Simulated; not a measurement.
Nb7 at 9 levels of theory: results, times and hardware

Nb7 has 7 atoms, and is taken here with a charge of −1 and with spin multiplicity 1. A run at the RPA@PBE/def2-TZVPD level (280 basis functions) took 86 s, on 4 threads of an Intel Xeon Platinum 8259CL (Cascade Lake), building on an earlier run. Every run below took under five minutes.

Neighbour distances: Nb–Nb 2.40 to 3.98 Å. Single points, run with an electronic-structure code. Settings: no search from other starts. Each run used 4 threads of an Intel Xeon Platinum 8259CL (Cascade Lake).

Method     Basis                       Energy (hartree)  Correlation energy (hartree)  HOMO–LUMO gap (eV)  Wall time  Notes
LDA        def2-TZVPD (280 functions)  −398.22513        –                             0.11                5.5 s      core potential; started from an earlier run
PBE-D4     def2-TZVPD (280 functions)  −399.07245        –                             0.13                12 s       core potential; started from an earlier run; also forces
B97M-V     def2-TZVPD (280 functions)  −398.81184        –                             0.13                44 s       core potential; started from an earlier run
r²SCAN-D4  def2-TZVPD (280 functions)  −399.01461        –                             0.23                20 s       core potential; started from an earlier run
HF         STO-3G (189 functions)      −26011.53445      –                             5.64                36 s
PBE0-D4    def2-TZVPD (280 functions)  −398.68511        –                             1.24                28 s       core potential; started from an earlier run
B2PLYP     def2-TZVPD (280 functions)  −398.31446        –                             –                   41 s       no frozen orbitals; core potential; started from an earlier run
MP2        def2-TZVPD (280 functions)  −397.71386        −3.73011                      –                   2.0 min    no frozen orbitals; core potential; started from an earlier run
RPA@PBE    def2-TZVPD (280 functions)  −398.01405        −4.18990                      –                   86 s       no frozen orbitals; core potential; started from an earlier run

No ratio to PBE-D4/def2-TZVPD is drawn for the higher levels, since the runs differ in settings. The highest filled level lies above zero in at least one run, where the extra charge is then held only by the finite basis.

The RPA@PBE/def2-TZVPD run was launched with:
    dft run in.yaml --threads 4 --pin off --events-out ev --progress --plain --max-ram 4787MiB

Each time is the wall time of a single run on a shared host, where other jobs can slow it. The times of the program are those of a development build of December 2026. Results belong to these settings; their convergence is not shown here.
